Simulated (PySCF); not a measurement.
# What PBE and B3LYP cost for C13H10BrNO2

C13H10BrNO2 (SMILES Oc1cccc(N=Cc2cc(Br)ccc2O)c1) has 27 atoms, and is taken here as neutral and with spin multiplicity 1. An NMR calculation at the B3LYP/pcSseg-1 level (363 basis functions) needed 8.7 min in PySCF, on 1 thread of an Intel Xeon Platinum 8259CL (Cascade Lake).

Neighbour distances include: C–Br 1.91 Å, C–O 1.33 to 1.36 Å, C–N 1.28 to 1.38 Å, C–C 1.38 to 1.44 Å. NMR calculations, run with PySCF 2.14.0 (with in-house routines). Settings: pcSseg-1 (363 functions); density fitting. Each run used 1 thread of an Intel Xeon Platinum 8259CL (Cascade Lake).
- PBE: 10 min; mean C shielding 46.4 ppm, mean H shielding 24.03 ppm, HOMO–LUMO gap 2.55 eV
- B3LYP: 8.7 min; mean C shielding 42.4 ppm, mean H shielding 24.17 ppm, HOMO–LUMO gap 3.92 eV
- PBE0 (also fields on a grid): 8.9 min; mean C shielding 48.3 ppm, mean H shielding 23.93 ppm, HOMO–LUMO gap 4.27 eV

No ratio to PBE is drawn for B3LYP or PBE0, because of different settings or possibly different loads on the hosts. A busy host probably lengthened the runs of PBE, B3LYP and PBE0.

Times are wall-clock times, each measured once on a shared host, where other jobs can slow it. Results belong to these settings; their convergence is not shown here.
